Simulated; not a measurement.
# How long does r²SCAN take for Ba7BrClF12?

The system is a periodic cell of composition Ba7BrClF12. A run at the r²SCAN level (21 atoms, 3×3×6 k mesh) took 2.5 min, on 1 thread of an Arm Neoverse V2. Every run below took under five minutes.

Cell: 21 atoms, space group P-6, edges of 10.806, 10.806 and 4.249 Å, angles of 90°, 90° and 120°, 20.46 Å³ per atom. Single points with forces, stress, populations and field gradients, computed with an electronic-structure code. Settings: a 3×3×6 k mesh; no spin polarisation. Hardware for each run: 1 thread of an Arm Neoverse V2.
- PBE (plane waves to 420 eV with PAW): 81 s; gap 5.63 eV, pressure −0.5 GPa, largest force 0.086 eV/Å
- r²SCAN (plane waves to 500 eV with PAW): 2.5 min; gap 6.18 eV, pressure −2.1 GPa, largest force 0.111 eV/Å

No cost ratio is given, since the runs differ in settings.

The r²SCAN run was launched with `dft run input.yaml --threads 1 --pin off --max-ram 2560MiB --backend cpu --events-out ev --progress --plain --runs-dir out`.

Each time is the wall time of a single run on a shared host, where other jobs can slow it. The times of the program are those of a development build of December 2026. Gaps are read on the k mesh, which can miss the band edges. The results hold for the settings shown, and need not be converged.
